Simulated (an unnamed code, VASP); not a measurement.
# Timings for PbF2: PBE, HSE06 and more

The system is a crystal of composition PbF2.

Cell: 6 atoms, space group P4_2/mnm, edges of 5.578, 5.578 and 3.940 Å, angles of 90°, 20.43 Å³ per atom. Single points with forces and stress, computed with VASP 6.6.1. Settings: plane waves to 520 eV with PAW (F, Pb_d); no spin polarisation.

| Method | k mesh | Gap (eV) | Pressure (GPa) | Largest force (eV/Å) | Notes |
| --- | --- | --- | --- | --- | --- |
| PBEsol | 4×4×4 | 3.64 | −0.8 | 0.005 | also fields on a grid |
| r²SCAN | 4×4×4 | 4.05 | 0.0 | 0.002 |  |
| HSE06 | 2×2×4 | 4.85 | 0.8 | 0.009 | PRECFOCK = Fast |

The gap is 0.41 eV wider with r²SCAN than with PBEsol.

The cell is the same as above. Single points with forces and stress, run with the unnamed code. Settings: no spin polarisation.

| Method | Basis | k mesh | Gap (eV) | Pressure (GPa) | Largest force (eV/Å) | Wall time | Hardware | Notes |
| --- | --- | --- | --- | --- | --- | --- | --- | --- |
| PBE | PAW, 420 eV | 6×6×6 | 3.73 | 2.2 | 0.032 | 4.8 s | 2 threads, Arm Neoverse V2 | also bands on a path |
| r²SCAN | PAW, 500 eV | 4×4×4 | 4.04 | 0.0 | 0.002 | 3.4 s | 4 threads, Arm Neoverse V2 |  |
| HSE06 | PAW, 420 eV | 2×2×4 | 4.85 | 0.9 | 0.007 | 12 s | 4 threads, Arm Neoverse V2 |  |

No ratio to PBE is drawn for r²SCAN or HSE06, since the runs differ in hardware and settings.

Starting cell: 6 atoms, space group P4_2/mnm, edges of 5.595, 5.595 and 3.886 Å, angles of 90°, 20.28 Å³ per atom. Relaxation of cell and atoms, computed with the unnamed code. Settings: plane waves to 500 eV with PAW; a 4×4×6 k mesh; no spin polarisation. r²SCAN+rVV10 took 55 s on 2 threads of an Arm Neoverse V1. Result: relaxed volume 20.10 Å³/atom, gap 3.96 eV.

Each step of the HSE06 (VASP) run was launched with `mpirun -np 1 vasp_std > vasp.out`.

Each time is the wall time of a single run on a shared host, where other jobs can slow it. The times of the unnamed code are those of a development build of December 2026. Gaps are read on the k mesh, which can miss the band edges. The results hold for the settings shown, and need not be converged.
